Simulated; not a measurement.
# Timings for C4H5NOS: r²SCAN, CCSD(T) and more

C4H5NOS (SMILES COc1cncs1) has 12 atoms, and is taken here as neutral and with spin multiplicity 1. A run at the CCSD(T)/def2-SVP level (127 basis functions) needed 23 s, on 2 threads of an Intel Xeon at 2.7 GHz. Every run below took under a minute.

Neighbour distances include: C–S 1.75 to 1.76 Å, C–O 1.34 to 1.42 Å, C–N 1.29 to 1.37 Å, C–C 1.38 Å. Single points, computed with an electronic-structure code. Each run used 2 threads of an Intel Xeon at 2.7 GHz.

| Method | Basis | Energy (hartree) | Correlation energy (hartree) | Wall time | Notes |
| --- | --- | --- | --- | --- | --- |
| MP2 | def2-TZVPP (298 functions) | −682.55413 | −1.25181 | 13 s | 11 frozen orbitals |
| CCSD(T) | def2-SVP (127 functions) | −681.92400 | −1.08968 | 23 s | 11 frozen orbitals |

No cost ratio is given, since the runs differ in settings.

Another geometry was used too. Neighbour distances include: C–S 1.74 to 1.75 Å, C–O 1.34 to 1.41 Å, C–N 1.28 to 1.35 Å, C–C 1.37 Å. Single point, computed with an electronic-structure code. Settings: def2-SVP (127 functions); no search from other starts. r²SCAN-D4 took 2.4 s on 2 threads of an Intel Xeon at 2.7 GHz. Result: energy −683.04904 hartree.

The CCSD(T)/def2-SVP run was launched with `dft run input.yaml --threads 2 --pin off --max-ram 4350MiB --events-out events.jsonl --progress --plain --runs-dir runs`.

Times are wall-clock times, each measured once on a shared host, where other jobs can slow it. The program was a development build of December 2026, and later builds may differ in speed. Unless noted, its times include a search for a lower state from other starts. The results hold for the settings shown, and need not be converged.
